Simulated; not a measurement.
# What PBE and B3LYP cost for C2H4BClF

C2H4BClF has 9 atoms, and is taken here as neutral and with spin multiplicity 2. A run at the B3LYP/def2-SVP level (94 basis functions) took 5.1 s, on 1 thread of an Arm Neoverse V1. Every run below took under ten seconds.

Neighbour distances include: C–Cl 1.80 Å, C–F 1.32 Å, C–C 1.48 Å, B–C 1.52 Å. Single points, computed with an electronic-structure code. Settings: def2-SVP (94 functions); unrestricted. Each one ran with 1 thread of an Arm Neoverse V1.

| Method | Energy (hartree) | Wall time |
| --- | --- | --- |
| PBE | −662.70980 | 4.2 s |
| B3LYP | −663.16244 | 5.1 s |

No ratio is drawn from the two times, because of searches for a lower state.

The B3LYP run was launched with `dft run input.yaml --threads 1 --pin off --max-ram 3480MiB --events-out events.jsonl --progress --plain --runs-dir runs`.

Each time is the wall time of a single run on a shared host, where other jobs can slow it. The times of the program are those of a development build of December 2026. Unless noted, its times include a search for a lower state from other starts. Results belong to these settings; their convergence is not shown here.
